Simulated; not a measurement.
# Timings for HS2OI: HF and r²SCAN

HS2OI (SMILES O=S.SI) has 5 atoms, and is taken here as neutral and with spin multiplicity 1. A run at the r²SCAN-D4/def2-SVP level (81 basis functions) took 1.4 s, on 2 threads of an AMD EPYC 9R14 (Zen 4).

Neighbour distances: S–I 2.36 Å, S–O 1.48 Å, S–H 1.35 Å. No bond of normal length joins HSI and SO, which come within 1.78 Å. Single points, computed with an electronic-structure code. Each run used 2 threads of an AMD EPYC 9R14 (Zen 4).

| Method | Basis | Energy (hartree) | Wall time | Notes |
| --- | --- | --- | --- | --- |
| r²SCAN-D4 | def2-SVP (81 functions) | −1169.51045 | 1.4 s | no search from other starts; core potential |
| HF | STO-3G (51 functions) | −7711.33098 | 0.99 s |  |

No ratio is drawn from the two times, since the runs differ in settings.

The r²SCAN-D4/def2-SVP run was launched with `dft run input.yaml --threads 2 --pin off --max-ram 4350MiB --events-out events.jsonl --progress --plain --runs-dir runs`.

Each time is the wall time of a single run on a host shared with other jobs, which makes it rough. The program was a development build of December 2026, and later builds may differ in speed. Unless noted, its times include a search for a lower state from other starts. The results hold for the settings shown, and need not be converged.
